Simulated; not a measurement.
# Mg6BSi at 3 levels of theory: results, times and hardware

The system is a crystal of composition Mg6BSi. A run at the r²SCAN level (8 atoms, 10×6×6 k mesh) took 2.1 min, on 1 thread of an AMD EPYC 7R43 (Zen 3). Every run below took under five minutes.

Cell: 8 atoms, space group Amm2, edges of 3.976, 6.287 and 6.287 Å, angles of 76.5°, 90° and 90°, 19.10 Å³ per atom. Single points with forces and stress, run with an electronic-structure code. Settings: no spin polarisation.
- LDA (plane waves to 420 eV with PAW; 7×5×5 mesh): 6.2 s on 4 threads of an Arm Neoverse V1; no gap, pressure −3.0 GPa, largest force 0.129 eV/Å
- PBE (plane waves to 420 eV with PAW; 7×5×5 mesh): 3.0 s on 4 threads of an Intel Xeon 6975P-C (Granite Rapids); no gap, pressure −0.1 GPa, largest force 0.087 eV/Å
- r²SCAN (plane waves to 500 eV with PAW; 10×6×6 mesh; also populations and fields on a grid): 2.1 min on 1 thread of an AMD EPYC 7R43 (Zen 3); no gap, pressure −0.8 GPa, largest force 0.114 eV/Å

No ratio to PBE is drawn for r²SCAN, since the runs differ in hardware and settings.

The r²SCAN run was launched with `dft run input.yaml --threads 1 --pin off --max-ram 2560MiB --backend cpu --events-out ev --progress --plain --runs-dir out`.

Times are wall-clock times, each measured once on a host shared with other jobs, which makes it rough. The program was a development build of December 2026, and later builds may differ in speed. Results belong to these settings; their convergence is not shown here.
